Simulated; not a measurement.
# C4H7FOS2 at 2 levels of theory: results, times and hardware

C4H7FOS2 (SMILES O=S(CF)C1CCS1) has 15 atoms, and is taken here as neutral and with spin multiplicity 1. A run at the r²SCAN-D4/def2-SVP level (155 basis functions) took 2.1 s, on 4 threads of an Arm Neoverse V2. Every run below took under ten seconds.

Neighbour distances include: S–O 1.46 Å, C–S 1.82 to 1.88 Å, C–F 1.36 Å, C–C 1.53 Å. Single points, computed with an electronic-structure code. Each run used 4 threads of an Arm Neoverse V2.
- r²SCAN-D4 (def2-SVP, 155 functions; no search from other starts): 2.1 s; energy −1127.26970 hartree
- HF (STO-3G, 55 functions): 0.20 s; energy −1111.73991 hartree

No ratio is drawn from the two times, since the runs differ in settings.

The r²SCAN-D4/def2-SVP run was launched with `dft run input.yaml --threads 4 --pin off --max-ram 7830MiB --events-out events.jsonl --progress --plain --runs-dir runs`.

Each time is the wall time of a single run on a shared host, where other jobs can slow it. The program was a development build of December 2026, and later builds may differ in speed. Unless noted, its times include a search for a lower state from other starts. The results hold for the settings shown, and need not be converged.
